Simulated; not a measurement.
# The cost of calculations on VO3

VO3 has 4 atoms, and is taken here with a charge of −1 and with spin multiplicity 1. A run at the CCSD(T)/def2-TZVPPD level (187 basis functions) needed 2.1 min, on 4 threads of an Arm Neoverse N1, building on an earlier run. Every run below took under five minutes.

Neighbour distances: V–O 1.65 to 1.85 Å, O–O 1.50 Å. Single points, computed with an electronic-structure code. Settings: no search from other starts; started from an earlier run. Each run used 4 threads of an Arm Neoverse N1.

| Method | Basis | Energy (hartree) | Correlation energy (hartree) | HOMO–LUMO gap (eV) | Wall time | Notes |
| --- | --- | --- | --- | --- | --- | --- |
| PBE-D4 | def2-TZVPD (168 functions) | −1169.36753 | – | – | 2.8 s | also forces |
| r²SCAN-D4 | def2-TZVPD (168 functions) | −1169.65613 | – | 0.41 | 5.5 s |  |
| PBE0-D4 | def2-TZVPD (168 functions) | −1169.31969 | – | 2.48 | 6.5 s |  |
| ωB97M-V | def2-TZVPD (168 functions) | −1169.65227 | – | 6.33 | 26 s |  |
| ωB97X-V | def2-TZVPD (168 functions) | −1169.55422 | – | 6.65 | 21 s |  |
| CCSD(T) | def2-TZVPPD (187 functions) | −1168.76489 | −1.28323 | – | 2.1 min | 8 frozen orbitals |

No ratio to PBE-D4/def2-TZVPD is drawn for the higher levels, since the runs differ in settings. The highest filled level lies above zero in at least one run, where the extra charge is then held only by the finite basis. The T1 diagnostic reaches 0.071, so coupled cluster is less dependable here than usual.

The CCSD(T)/def2-TZVPPD run was launched with `dft run in.yaml --threads 4 --pin off --events-out ev --progress --plain --max-ram 3916MiB`.

Times are wall-clock times, each measured once on a host shared with other jobs, which makes it rough. The times of the program are those of a development build of December 2026. Results belong to these settings; their convergence is not shown here.
